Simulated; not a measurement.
# The cost of calculations on C2H2BO

C2H2BO has 6 atoms, and is taken here with a charge of −1 and with spin multiplicity 1. A run at the CCSD(T)/def2-TZVPPD level (185 basis functions) needed 18 s, on 2 threads of an Arm Neoverse V2.

Neighbour distances include: C–O 1.25 Å, C–C 1.40 Å, B–C 1.45 to 1.52 Å, C–H 1.09 Å. Single points, computed with an electronic-structure code. Settings: def2-TZVPPD (185 functions). Each run used 2 threads of an Arm Neoverse V2.

| Method | Energy (hartree) | Correlation energy (hartree) | HOMO–LUMO gap (eV) | Wall time | Notes |
| --- | --- | --- | --- | --- | --- |
| PBE-D4 | −177.32631 | – | – | 1.8 s |  |
| r²SCAN-D4 | −177.43662 | – | – | 3.8 s |  |
| B3LYP-D4 | −177.54999 | – | – | 2.4 s |  |
| PBE0-D4 | −177.32845 | – | 3.77 | 2.4 s |  |
| ωB97M-V | −177.47279 | – | – | 8.0 s |  |
| CCSD(T) | −177.16146 | −0.70028 | – | 18 s | 4 frozen orbitals |

At the same numerical settings on the same kind of machine, r²SCAN-D4 took about 2.1 times as long as PBE-D4, ωB97M-V about 4.5 times and CCSD(T) about 10 times.

The CCSD(T) run was launched with `dft run in.yaml --threads 2 --pin off --events-out ev --progress --plain --max-ram 4352MiB`.

Times are wall-clock times, each measured once on a shared host, where other jobs can slow it. The program was a development build of December 2026, and later builds may differ in speed. Unless noted, its times include a search for a lower state from other starts. Results belong to these settings; their convergence is not shown here.
